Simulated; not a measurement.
# Timings for As3P5: PBE, PBE0 and more

As3P5 has 8 atoms, and is taken here as neutral and with spin multiplicity 1. A run at the PBE0-D4/def2-TZVPD level (377 basis functions) took 41 s, on 4 threads of an Arm Neoverse V2. Every run below took under a minute.

Neighbour distances: As–As 2.50 to 2.52 Å, As–P 2.29 to 2.43 Å, P–P 2.16 to 2.26 Å. Single points, computed with an electronic-structure code. Settings: def2-TZVPD (377 functions); no search from other starts. Each run used 4 threads of an Arm Neoverse V2.
- PBE-D4 (started from an earlier run): 13 s; energy −8412.86531 hartree, HOMO–LUMO gap 1.52 eV
- r²SCAN-D4 (started from an earlier run): 31 s; energy −8414.44581 hartree, HOMO–LUMO gap 1.69 eV
- PBE0-D4: 41 s; energy −8413.16370 hartree, HOMO–LUMO gap 3.00 eV

No ratio to PBE-D4 is drawn for r²SCAN-D4 or PBE0-D4, because of different settings or a start from an earlier run.

The PBE0-D4 run was launched with `dft run in.yaml --threads 4 --pin off --events-out ev --progress --plain --max-ram 6963MiB`.

Each time is the wall time of a single run on a host shared with other jobs, which makes it rough. The times of the program are those of a development build of December 2026. The results hold for the settings shown, and need not be converged.
